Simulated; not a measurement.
What HF and r²SCAN cost for GaSi2HF

GaSi2HF (SMILES F[Si]#[Si][GaH+]) has 5 atoms, and is taken here with a charge of +1 and with spin multiplicity 3, which need not be its ground state. A run at the r²SCAN-D4/def2-SVP level (87 basis functions) needed 3.9 s, on 2 threads of an Arm Neoverse V2. Every run below took under ten seconds.

Neighbour distances: Ga–Si 2.61 Å, Si–Si 2.32 Å, Si–F 1.73 Å, Ga–H 1.72 Å. Single points, run with an electronic-structure code. Settings: unrestricted. Hardware for each run: 2 threads of an Arm Neoverse V2.

Method     Basis                    Energy (hartree)  Wall time  Notes
r²SCAN-D4  def2-SVP (87 functions)  −2603.34102       3.9 s      no search from other starts
HF         STO-3G (42 functions)    −2570.55542       9.0 s

No cost ratio is given, since the runs differ in settings. ⟨S²⟩ of the unrestricted determinant reaches 2.95, against 2.00 for a pure spin state.

The r²SCAN-D4/def2-SVP run was launched with:
    dft run input.yaml --threads 2 --pin off --max-ram 4350MiB --events-out events.jsonl --progress --plain --runs-dir runs

Each time is the wall time of a single run on a shared host, where other jobs can slow it. The program was a development build of December 2026, and later builds may differ in speed. Unless noted, its times include a search for a lower state from other starts. The results hold for the settings shown, and need not be converged.
